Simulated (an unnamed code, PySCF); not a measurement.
# Timings for C3H6OS: r²SCAN, CCSD(T) and more

C3H6OS (SMILES CC(=S)CO) has 11 atoms, and is taken here as neutral and with spin multiplicity 1. A run at the CCSD(T)/def2-SVP level (104 basis functions) needed 10 s in the unnamed code, on 2 threads of an Intel Xeon at 2.7 GHz.

Neighbour distances include: C–S 1.63 Å, C–O 1.41 Å, C–C 1.50 to 1.52 Å, O–H 0.97 Å. Single points, computed with the unnamed code. Hardware for each run: 2 threads of an Intel Xeon at 2.7 GHz.

| Method | Basis | Energy (hartree) | Correlation energy (hartree) | Wall time | Notes |
| --- | --- | --- | --- | --- | --- |
| MP2 | def2-TZVPP (250 functions) | −590.46620 | −0.91658 | 8.1 s | 9 frozen orbitals |
| CCSD(T) | def2-SVP (104 functions) | −589.99493 | −0.80609 | 10 s | 9 frozen orbitals |

No ratio is drawn from the two times, since the runs differ in settings.

Another geometry was used too. Neighbour distances include: C–S 1.63 Å, C–O 1.39 Å, C–C 1.49 to 1.50 Å, O–H 0.97 Å. TDDFT calculation with polarisability, run with PySCF 2.14.0 (with in-house routines). Settings: def2-SVPD (158 functions); density fitting; PBE0 (6 singlets and 2 triplets). Result: lowest singlet excitation 2.92 eV, HOMO–LUMO gap 4.70 eV.

Another geometry was used too. Neighbour distances include: C–S 1.62 Å, C–O 1.40 Å, C–C 1.48 to 1.51 Å, O–H 0.96 Å. Single point, run with the unnamed code. Settings: def2-SVP (104 functions); no search from other starts. r²SCAN-D4 took 1.9 s on 2 threads of an Intel Xeon at 2.7 GHz. Result: energy −590.91127 hartree.

The CCSD(T)/def2-SVP run was launched with `dft run input.yaml --threads 2 --pin off --max-ram 4350MiB --events-out events.jsonl --progress --plain --runs-dir runs`.

Each time is the wall time of a single run on a shared host, where other jobs can slow it. The times of the unnamed code are those of a development build of December 2026. Unless noted, its times include a search for a lower state from other starts. The results hold for the settings shown, and need not be converged.
